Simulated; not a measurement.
# CH5FOSSi at 8 levels of theory: results, times and hardware

CH5FOSSi (SMILES OC(F)([SiH3])S) has 10 atoms, and is taken here as neutral and with spin multiplicity 1. A run at the CCSD(T)/def2-TZVPP level (247 basis functions) needed 2.0 min, on 4 threads of an Arm Neoverse V2. Every run below took under five minutes.

Neighbour distances include: C–S 1.84 Å, Si–C 1.92 Å, C–F 1.39 Å, C–O 1.37 Å. Single points, computed with an electronic-structure code. Hardware for each run: 4 threads of an Arm Neoverse V2.

| Method | Basis | Energy (hartree) | Correlation energy (hartree) | HOMO–LUMO gap (eV) | Dipole (D) | Wall time | Notes |
| --- | --- | --- | --- | --- | --- | --- | --- |
| PBE-D4 | def2-TZVPP (247 functions) | −903.42647 | – | 4.99 | 0.48 | 2.0 s | also forces |
| r²SCAN-D4 | def2-TZVPP (247 functions) | −903.81301 | – | 5.54 | 0.46 | 3.8 s | also forces |
| B3LYP-D4 | def2-TZVPP (247 functions) | −904.02021 | – | 6.70 | 0.56 | 3.8 s | also forces |
| PBE0-D4 | def2-TZVPP (247 functions) | −903.48797 | – | 7.19 | – | 2.5 s |  |
| ωB97X-V | def2-TZVPP (247 functions) | −903.79079 | – | 11.68 | – | 6.5 s |  |
| B2PLYP | def2-TZVPP (247 functions) | −903.57790 | – | – | – | 4.5 s | 13 frozen orbitals |
| MP2 | def2-QZVPP (461 functions) | −902.71071 | −1.04034 | – | – | 16 s | 13 frozen orbitals |
| CCSD(T) | def2-TZVPP (247 functions) | −902.68277 | −1.04227 | – | – | 2.0 min | 13 frozen orbitals |

With matching settings and hardware, r²SCAN-D4/def2-TZVPP took about 1.8 times as long as PBE-D4/def2-TZVPP, and B3LYP-D4/def2-TZVPP about 1.8 times. No ratio to PBE-D4/def2-TZVPP is drawn for the other higher levels, since the runs differ in settings.

The CCSD(T)/def2-TZVPP run was launched with `dft run in.yaml --threads 4 --pin off --events-out ev --progress --plain --max-ram 10444MiB`.

Times are wall-clock times, each measured once on a host shared with other jobs, which makes it rough. The times of the program are those of a development build of December 2026. Unless noted, its times include a search for a lower state from other starts. Results belong to these settings; their convergence is not shown here.
